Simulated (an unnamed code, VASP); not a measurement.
# Sc2SnS4 at 2 levels of theory: results, times and hardware

The system is a crystal of composition Sc2SnS4. A relaxation of cell and atoms at the r²SCAN+rVV10 level (7 atoms, 4×4×8 k mesh) finished in 2.2 h in VASP, with 1 MPI rank on an AMD EPYC (Zen 3).

Starting cell: 7 atoms, space group P4/mmm, edges of 6.439, 6.439 and 3.281 Å, angles of 90°, 19.43 Å³ per atom. Relaxation of cell and atoms, computed with VASP 6.6.1. Settings: plane waves to 550 eV with PAW (S, Sc_sv, Sn_d); a 4×4×8 k mesh; no spin polarisation. r²SCAN+rVV10 took 2.2 h with 1 MPI rank on an AMD EPYC (Zen 3). Result: relaxed volume 20.03 Å³/atom, no gap.

The time of r²SCAN+rVV10 includes a first relaxation with PBE, which took 18 min.

Starting cell: 7 atoms, space group P4/mmm, edges of 6.737, 6.737 and 3.910 Å, angles of 90°, 25.35 Å³ per atom. Relaxation of cell and atoms, run with the unnamed code. Further output: fields on a grid. Settings: plane waves to 420 eV with PAW; a 4×4×6 k mesh; no spin polarisation; PBEsol. Result: relaxed volume 19.43 Å³/atom, no gap.

Each step of the r²SCAN+rVV10 run was launched with `mpirun -np 1 vasp_std > vasp.out`.

Times are wall-clock times, each measured once on a host shared with other jobs, which makes it rough. The results hold for the settings shown, and need not be converged.
